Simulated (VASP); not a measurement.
# The cost of calculations on Si16H5Cl3

The system is a slab of composition Si16H5Cl3. A run at the r²SCAN level (24 atoms, 2×2×1 k mesh) finished in 20 min in VASP, with 1 MPI rank on an Intel Xeon 6975P-C (Granite Rapids).

Cell: 24 atoms, edges of 7.679, 7.679 and 19.579 Å, angles of 90°, 90° and 60°. Single point with forces and stress, computed with VASP 6.6.1. Settings: plane waves to 400 eV with PAW (Cl, H, Si); a 2×2×1 k mesh; no spin polarisation. PBE-D3(BJ) took 8.7 min with 1 MPI rank on an Intel Xeon. Result: gap 1.28 eV, largest force 0.080 eV/Å.

Cell: 24 atoms, edges of 7.679, 7.679 and 19.579 Å, angles of 90°, 90° and 60°. Its atoms' positions may differ from those above. Single point with forces and stress, computed with VASP 6.6.1. Settings: plane waves to 440 eV with PAW (Cl, H, Si); a 2×2×1 k mesh; no spin polarisation. r²SCAN took 20 min with 1 MPI rank on an Intel Xeon 6975P-C (Granite Rapids). Result: gap 1.17 eV, largest force 0.187 eV/Å.

The time of r²SCAN includes a first step with PBE, which took 6.0 min. A busy host probably lengthened the run of r²SCAN.

Each step of the r²SCAN run was launched with `mpirun -np 1 vasp_std > vasp.out`.

Each time is the wall time of a single run on a host shared with other jobs, which makes it rough. Gaps lie between the cell's highest filled and lowest empty level on the k mesh. Results belong to these settings; their convergence is not shown here.
